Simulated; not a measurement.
# The cost of calculations on C4H5BrN2S

C4H5BrN2S (SMILES CCc1nsc(Br)n1) has 13 atoms, and is taken here as neutral and with spin multiplicity 1. A run at the CCSD(T)/def2-SVP level (159 basis functions) finished in 61 s, on 4 threads of an Arm Neoverse V1.

Neighbour distances include: C–Br 1.86 Å, N–S 1.66 Å, C–S 1.73 Å, C–N 1.29 to 1.37 Å. Single points, computed with an electronic-structure code. Each one ran with 4 threads of an Arm Neoverse V1.

| Method | Basis | Energy (hartree) | Correlation energy (hartree) | Wall time | Notes |
| --- | --- | --- | --- | --- | --- |
| MP2 | def2-TZVPP (346 functions) | −3234.82372 | −1.50242 | 14 s | 20 frozen orbitals |
| CCSD(T) | def2-SVP (159 functions) | −3233.87450 | −1.31560 | 61 s | 20 frozen orbitals |

No ratio is drawn from the two times, since the runs differ in settings.

Another geometry was used too. Neighbour distances include: C–Br 1.85 Å, N–S 1.63 Å, C–S 1.75 Å, C–N 1.29 to 1.35 Å. Single point, run with an electronic-structure code. Settings: def2-SVP (159 functions); no search from other starts. r²SCAN-D4 took 2.7 s on 4 threads of an Arm Neoverse V1. Result: energy −3236.46658 hartree.

The CCSD(T)/def2-SVP run was launched with `dft run input.yaml --threads 4 --pin off --max-ram 7830MiB --events-out events.jsonl --progress --plain --runs-dir runs`.

Each time is the wall time of a single run on a host shared with other jobs, which makes it rough. The program was a development build of December 2026, and later builds may differ in speed. Unless noted, its times include a search for a lower state from other starts. Results belong to these settings; their convergence is not shown here.
